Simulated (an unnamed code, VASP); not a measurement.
What PBE and r²SCAN cost for YMn4

The system is a crystal of composition YMn4. A run at the r²SCAN level (5 atoms, 8×8×8 k mesh) needed 9.9 min in VASP, with 1 MPI rank on an AMD EPYC 7R13 (Zen 3).

Starting cell: 5 atoms, space group P4/mmm, edges of 4.405, 4.405 and 4.274 Å, angles of 90°, 16.59 Å³ per atom. Relaxation of cell and atoms, computed with the unnamed code. Further output: populations and fields on a grid. Settings: plane waves to 420 eV with PAW; an 8×8×10 k mesh; spin-polarised; PBE. Result: relaxed volume 16.63 Å³/atom, no gap, net moment 4.32 μB.

Another cell: 5 atoms, space group Pm-3m, edges of 4.273 Å, angles of 90°, 15.61 Å³ per atom. Single point, computed with VASP 6.6.1. Settings: plane waves to 520 eV with PAW (Mn_pv, Y_sv); an 8×8×8 k mesh; no spin polarisation. r²SCAN took 9.9 min with 1 MPI rank on an AMD EPYC 7R13 (Zen 3). Result: no gap, pressure −3.6 GPa.

The time of r²SCAN includes a first step with PBE, which took 2.7 min.

Each step of the r²SCAN run was launched with:
    mpirun -np 1 vasp_std > vasp.out

Times are wall-clock times, each measured once on a shared host, where other jobs can slow it. The unnamed code was a development build of December 2026. The results hold for the settings shown, and need not be converged.
